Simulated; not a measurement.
# What HF and r²SCAN cost for C2H3GaOZn

C2H3GaOZn has 8 atoms, and is taken here as neutral and with spin multiplicity 1. A run at the r²SCAN-D4/def2-SVP level (120 basis functions) took 4.8 s, on 2 threads of an Intel Xeon at 2.5 GHz (Skylake/Cascade Lake).

Neighbour distances include: Ga–O 1.84 Å, Zn–C 2.29 Å, C–O 1.26 Å, C–C 1.22 Å. Single points, run with an electronic-structure code. Hardware for each run: 2 threads of an Intel Xeon at 2.5 GHz (Skylake/Cascade Lake).

| Method | Basis | Energy (hartree) | Wall time | Notes |
| --- | --- | --- | --- | --- |
| r²SCAN-D4 | def2-SVP (120 functions) | −3856.69061 | 4.8 s | no search from other starts |
| HF | STO-3G (54 functions) | −3808.30192 | 22 s |  |

No ratio is drawn from the two times, since the runs differ in settings.

The r²SCAN-D4/def2-SVP run was launched with `dft run input.yaml --threads 2 --pin off --max-ram 4350MiB --events-out events.jsonl --progress --plain --runs-dir runs`.

Times are wall-clock times, each measured once on a shared host, where other jobs can slow it. The times of the program are those of a development build of December 2026. Unless noted, its times include a search for a lower state from other starts. Results belong to these settings; their convergence is not shown here.
